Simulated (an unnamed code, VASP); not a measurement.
# The cost of calculations on C4AsPH8S2O

The system is a periodic cell of composition C4AsPH8S2O. A relaxation of cell and atoms at the r²SCAN level (34 atoms, 4×4×2 k mesh) needed 2.8 min in the unnamed code, on 8 threads of an Arm Neoverse V1.

Starting cell: 34 atoms, space group P-1, edges of 6.468, 6.811 and 10.398 Å, angles of 71.5°, 78.2° and 62.9°, 11.34 Å³ per atom. Relaxation of cell and atoms, run with the unnamed code. Settings: plane waves to 500 eV with PAW; a 4×4×2 k mesh; no spin polarisation. r²SCAN took 2.8 min on 8 threads of an Arm Neoverse V1. Result: relaxed volume 12.07 Å³/atom, gap 3.50 eV.

The cell is the same as at the start above. Single point with forces and stress, run with VASP 6.6.1. Settings: plane waves to 520 eV with PAW (As, C, H, O, P, S); a 4×4×2 k mesh; no spin polarisation; PBE-D3(BJ). Result: gap 3.03 eV, pressure −0.1 GPa, largest force 0.092 eV/Å.

The r²SCAN run was launched with `dft run input.yaml --threads 8 --pin off --max-ram 16384MiB --backend cpu --events-out ev --progress --plain --runs-dir out`.

Each time is the wall time of a single run on a shared host, where other jobs can slow it. The unnamed code was a development build of December 2026, and later builds may differ in speed. Gaps are read on the k mesh, which can miss the band edges. The results hold for the settings shown, and need not be converged.
